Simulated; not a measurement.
How long does r²SCAN take for CH4FSi2?

CH4FSi2 (SMILES F[SiH]1C[SiH+]1) has 8 atoms, and is taken here with a charge of +1 and with spin multiplicity 1. A run at the r²SCAN-D4/def2-SVP level (84 basis functions) took 1.9 s, on 2 threads of an Arm Neoverse V1. Every run below took under ten seconds.

Neighbour distances include: Si–Si 2.35 Å, Si–F 1.59 Å, Si–C 1.92 to 1.95 Å, Si–H 1.44 to 1.47 Å. Single points, run with an electronic-structure code. Hardware for each run: 2 threads of an Arm Neoverse V1.

Method     Basis                    Energy (hartree)  Wall time  Notes
r²SCAN-D4  def2-SVP (84 functions)  −718.60903        1.9 s      no search from other starts
HF         STO-3G (32 functions)    −708.72388        0.21 s

No cost ratio is given, since the runs differ in settings.

The r²SCAN-D4/def2-SVP run was launched with:
    dft run input.yaml --threads 2 --pin off --max-ram 4350MiB --events-out events.jsonl --progress --plain --runs-dir runs

Each time is the wall time of a single run on a shared host, where other jobs can slow it. The program was a development build of December 2026, and later builds may differ in speed. Unless noted, its times include a search for a lower state from other starts. Results belong to these settings; their convergence is not shown here.
